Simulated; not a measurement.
# SiSbNH4: results and run times by method

SiSbNH4 (SMILES N[SiH]=[SbH]) has 7 atoms, and is taken here as neutral and with spin multiplicity 1. A run at the CCSD(T)/def2-TZVP level (142 basis functions) finished in 1.8 min, on 1 thread of an AMD EPYC (Zen 3).

Neighbour distances include: Si–Sb 2.40 Å, Si–N 1.71 Å, Sb–H 1.73 Å, Si–H 1.49 Å. Single points, computed with an electronic-structure code. Settings: core potential. Hardware for each run: 1 thread of an AMD EPYC (Zen 3).

| Method | Basis | Energy (hartree) | Correlation energy (hartree) | HOMO–LUMO gap (eV) | Dipole (D) | Wall time | Notes |
| --- | --- | --- | --- | --- | --- | --- | --- |
| PBE0 | def2-TZVPD (172 functions) | −586.76630 | – | 4.07 | 3.03 | 18 s | also forces |
| CCSD(T) | def2-TZVP (142 functions) | −585.71808 | −0.70847 | – | – | 1.8 min | 10 frozen orbitals |

No ratio is drawn from the two times, since the runs differ in settings.

Another geometry was used too. Neighbour distances include: Si–Sb 2.40 Å, Si–N 1.71 Å, Sb–H 1.70 Å, Si–H 1.46 Å. Single point, run with an electronic-structure code. Settings: def2-SVP (78 functions); no search from other starts; core potential. r²SCAN-D4 took 5.4 s on 1 thread of an AMD EPYC (Zen 3). Result: energy −586.80196 hartree.

The CCSD(T)/def2-TZVP run was launched with `dft run input.yaml --threads 1 --pin off --max-ram 2610MiB --events-out events.jsonl --progress --plain --runs-dir runs`.

Times are wall-clock times, each measured once on a host shared with other jobs, which makes it rough. The program was a development build of December 2026, and later builds may differ in speed. Unless noted, its times include a search for a lower state from other starts. The results hold for the settings shown, and need not be converged.
